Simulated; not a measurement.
# How long does RPA@PBE take for C22H20Hf?

C22H20Hf has 43 atoms, and is taken here as neutral and with spin multiplicity 1. A run at the RPA@PBE/def2-SVP level (440 basis functions) took 10 s, on one NVIDIA H100 GPU and 2 threads of an AMD EPYC 7R13 (Zen 3), building on an earlier run. Every run below took under a minute.

Neighbour distances: Hf–C 2.28 to 2.57 Å, C–C 1.40 to 1.43 Å, C–H 1.09 to 1.10 Å. Single points, computed with an electronic-structure code. Settings: no search from other starts; core potential; started from an earlier run. Each one ran with one NVIDIA H100 GPU and 2 threads of an AMD EPYC 7R13 (Zen 3).

| Method | Basis | Energy (hartree) | Correlation energy (hartree) | HOMO–LUMO gap (eV) | Dipole (D) | Wall time | Notes |
| --- | --- | --- | --- | --- | --- | --- | --- |
| LDA | def2-TZVP (842 functions) | −890.81829 | – | 3.21 | – | 8.0 s | density fitting |
| PBE-D4 | def2-TZVP (842 functions) | −897.71246 | – | 3.30 | 1.98 | 8.0 s | density fitting; also forces |
| B97M-V | def2-TZVP (842 functions) | −898.82964 | – | 3.57 | – | 10 s | density fitting |
| r²SCAN-D4 | def2-TZVP (842 functions) | −898.30437 | – | 3.60 | 2.02 | 12 s | density fitting; also forces |
| PBE0-D4 | def2-TZVP (842 functions) | −897.76668 | – | 5.04 | – | 6.0 s | density fitting |
| B2PLYP | def2-TZVP (842 functions) | −897.86569 | – | – | – | 8.0 s | 22 frozen orbitals; density fitting |
| MP2 | def2-SVP (440 functions) | −894.79983 | −3.19213 | – | – | 6.0 s | 22 frozen orbitals |
| RPA@PBE | def2-SVP (440 functions) | −896.34918 | −4.90927 | – | – | 10 s | 22 frozen orbitals |

No ratio to PBE-D4/def2-TZVP is drawn for the higher levels, because of different settings or a start from an earlier run.

The RPA@PBE/def2-SVP run was launched with `dft run in.yaml --threads 2 --pin off --events-out ev --progress --plain --max-ram 32768MiB --backend cuda --devices 0, --max-vram 18GiB`.

Each time is the wall time of a single run on a host shared with other jobs, which makes it rough. Other jobs may have used the GPU too. The times of the program are those of a development build of December 2026. The results hold for the settings shown, and need not be converged.
